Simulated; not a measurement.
How long does r²SCAN take for Si2NHClF?

Si2NHClF (SMILES N=[Si](Cl)[Si]F) has 6 atoms, and is taken here as neutral and with spin multiplicity 1. A run at the r²SCAN-D4/def2-SVP level (87 basis functions) took 1.4 s, on 1 thread of an Intel Xeon 6975P-C (Granite Rapids).

Neighbour distances include: Si–Cl 2.07 Å, Si–Si 2.29 Å, Si–F 1.65 Å, Si–N 1.62 Å. Single points, run with an electronic-structure code. Hardware for each run: 1 thread of an Intel Xeon 6975P-C (Granite Rapids).

Method     Basis                    Energy (hartree)  HOMO–LUMO gap (eV)  Wall time  Notes
r²SCAN-D4  def2-SVP (87 functions)  −1193.79672       1.33                1.4 s      no search from other starts
HF         STO-3G (38 functions)    −1178.09575       –                   0.20 s

No ratio is drawn from the two times, since the runs differ in settings.

The r²SCAN-D4/def2-SVP run was launched with:
    dft run input.yaml --threads 1 --pin off --max-ram 2610MiB --events-out events.jsonl --progress --plain --runs-dir runs

Times are wall-clock times, each measured once on a host shared with other jobs, which makes it rough. The program was a development build of December 2026, and later builds may differ in speed. Unless noted, its times include a search for a lower state from other starts. Results belong to these settings; their convergence is not shown here.
